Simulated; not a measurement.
# The cost of calculations on C4H5B2F

C4H5B2F (SMILES BC1=CBC=C1F) has 12 atoms, and is taken here as neutral and with spin multiplicity 1. A run at the r²SCAN-D4/def2-SVP level (123 basis functions) finished in 1.2 s, on 2 threads of an Intel Xeon 6975P-C (Granite Rapids). Every run below took under ten seconds.

Neighbour distances include: C–F 1.34 Å, C–C 1.34 to 1.50 Å, B–C 1.54 to 1.59 Å, C–H 1.08 Å. Single points, computed with an electronic-structure code. Each one ran with 2 threads of an Intel Xeon 6975P-C (Granite Rapids).

| Method | Basis | Energy (hartree) | HOMO–LUMO gap (eV) | Wall time | Notes |
| --- | --- | --- | --- | --- | --- |
| r²SCAN-D4 | def2-SVP (123 functions) | −304.48900 | 1.83 | 1.2 s | no search from other starts |
| HF | STO-3G (40 functions) | −299.23900 | – | 0.16 s |  |

No cost ratio is given, since the runs differ in settings.

The r²SCAN-D4/def2-SVP run was launched with `dft run input.yaml --threads 2 --pin off --max-ram 5220MiB --events-out events.jsonl --progress --plain --runs-dir runs`.

Times are wall-clock times, each measured once on a host shared with other jobs, which makes it rough. The program was a development build of December 2026, and later builds may differ in speed. Unless noted, its times include a search for a lower state from other starts. The results hold for the settings shown, and need not be converged.
